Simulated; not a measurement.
How long does CCSD(T) take for C6H20Ga2N2?

C6H20Ga2N2 has 30 atoms, and is taken here as neutral and with spin multiplicity 1. A run at the CCSD(T)/def2-TZVPP level (624 basis functions) needed 1.7 min, on one NVIDIA H100 GPU and 11 threads of an AMD EPYC 7R13 (Zen 3). Every run below took under five minutes.

Neighbour distances include: Ga–Ga 2.90 Å, Ga–N 2.03 Å, Ga–C 1.98 Å, C–N 1.46 Å. Single points, run with an electronic-structure code. Hardware for each run: one NVIDIA H100 GPU and 11 threads of an AMD EPYC 7R13 (Zen 3).

Method     Basis                        Energy (hartree)  Correlation energy (hartree)  HOMO–LUMO gap (eV)  Dipole (D)  Wall time  Notes
LDA        def2-TZVPP (624 functions)   −4190.84665       –                             5.13                –           2.6 s
BLYP-D4    def2-TZVPP (624 functions)   −4200.09069       –                             5.34                –           2.2 s
B97M-V     def2-TZVPP (624 functions)   −4199.35037       –                             5.81                –           3.2 s
r²SCAN-D4  def2-TZVPP (624 functions)   −4199.87157       –                             5.92                0.14        2.9 s      also forces
HSE06-D4   def2-TZVPP (624 functions)   −4199.16013       –                             6.61                –           2.6 s
PBE0-D4    def2-TZVPP (624 functions)   −4199.18512       –                             7.37                –           2.5 s
ωB97X-V    def2-TZVPP (624 functions)   −4199.65105       –                             11.51               –           3.4 s
B2PLYP     def2-TZVPP (624 functions)   −4199.03774       –                             –                   –           3.6 s      26 frozen orbitals
MP2        def2-QZVPP (1234 functions)  −4197.11904       −2.59203                      –                   –           14 s       26 frozen orbitals
RPA@PBE    def2-TZVPP (624 functions)   −4197.56141       −3.27400                      –                   –           5.0 s      26 frozen orbitals
CCSD(T)    def2-TZVPP (624 functions)   −4196.59796       −2.16678                      –                   –           1.7 min    26 frozen orbitals

No ratio to LDA/def2-TZVPP is drawn for the higher levels, because of different settings or a GPU on a shared host.

The CCSD(T)/def2-TZVPP run was launched with:
    dft run in.yaml --threads 11 --pin off --events-out ev --progress --plain --max-ram 110592MiB --backend cuda --devices 0, --max-vram 75GiB

Times are wall-clock times, each measured once on a shared host, where other jobs can slow it. The times of the program are those of a development build of December 2026. Unless noted, its times include a search for a lower state from other starts. Results belong to these settings; their convergence is not shown here.
